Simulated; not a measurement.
# NaTi2O3: results and run times by method

The system is a crystal of composition NaTi2O3. A relaxation of cell and atoms at the r²SCAN level (6 atoms, 12×12×4 k mesh) took 69 s, on 2 threads of an Intel Xeon Platinum 8581C (Emerald Rapids).

Starting cell: 6 atoms, space group P-3m1, edges of 3.058, 3.058 and 7.801 Å, angles of 90°, 90° and 120°, 10.53 Å³ per atom. Relaxations of cell and atoms, computed with an electronic-structure code.
- PBE (plane waves to 420 eV with PAW; 12×12×6 mesh; no spin polarisation): 1.9 min on 1 thread of an Intel Xeon at 2.5 GHz (Skylake/Cascade Lake); relaxed volume 10.51 Å³/atom, no gap
- r²SCAN (plane waves to 500 eV with PAW; 12×12×4 mesh; spin-polarised; also populations and fields on a grid): 69 s on 2 threads of an Intel Xeon Platinum 8581C (Emerald Rapids); relaxed volume 10.24 Å³/atom, no gap

No cost ratio is given, since the runs differ in hardware and settings.

The r²SCAN run was launched with `dft run input.yaml --threads 2 --pin off --max-ram 5120MiB --backend cpu --events-out ev --progress --plain --runs-dir out`.

Each time is the wall time of a single run on a shared host, where other jobs can slow it. The program was a development build of December 2026, and later builds may differ in speed. With spin, its times can include a search for a lower state. Some runs may not have reached the lowest state. Results belong to these settings; their convergence is not shown here.
